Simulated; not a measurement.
# How long does HSE06 take for WIn63P64?

The system is a supercell of composition WIn63P64 with a charge of +2 per cell. A run at the HSE06 level (128 atoms, 1×1×1 shifted k mesh) took 8.9 min, on one NVIDIA GB200 GPU and 8 threads of an Arm Neoverse V2.

Cell: 128 atoms, edges of 16.626 Å, angles of 60°, 25.39 Å³ per atom. Single point with forces, populations and analysis of states, computed with an electronic-structure code. Settings: plane waves to 420 eV with PAW; a 1×1×1 shifted k mesh; spin-polarised; symmetry off. HSE06 took 8.9 min on one NVIDIA GB200 GPU and 8 threads of an Arm Neoverse V2. Result: largest force 0.282 eV/Å.

At one k point in this cell, the results of HSE06 may be off.

Starting cell: 128 atoms, edges of 16.626 Å, angles of 60°, 25.39 Å³ per atom. Its atoms' positions may differ from those above. Relaxation of the atoms, run with an electronic-structure code. Further output: populations. Settings: plane waves to 420 eV with PAW; a 1×1×1 shifted k mesh; spin-polarised; symmetry off. PBEsol took 19 s on one NVIDIA GB200 GPU and 8 threads of an Arm Neoverse V2. Result: no gap, net moment 1.00 μB.

The HSE06 run was launched with `dft run in.yaml --threads 8 --pin off --max-ram 118750MiB --runs-dir r --events-out ev --progress --plain --backend cuda --devices 0, --max-vram 170GiB`.

Times are wall-clock times, each measured once on a shared host, where other jobs can slow it. Other jobs may have used the GPU too. The program was a development build of December 2026, and later builds may differ in speed. With spin, its times can include a search for a lower state. The 1×1×1 mesh is coarse, and a denser one would cost more. The results hold for the settings shown, and need not be converged.
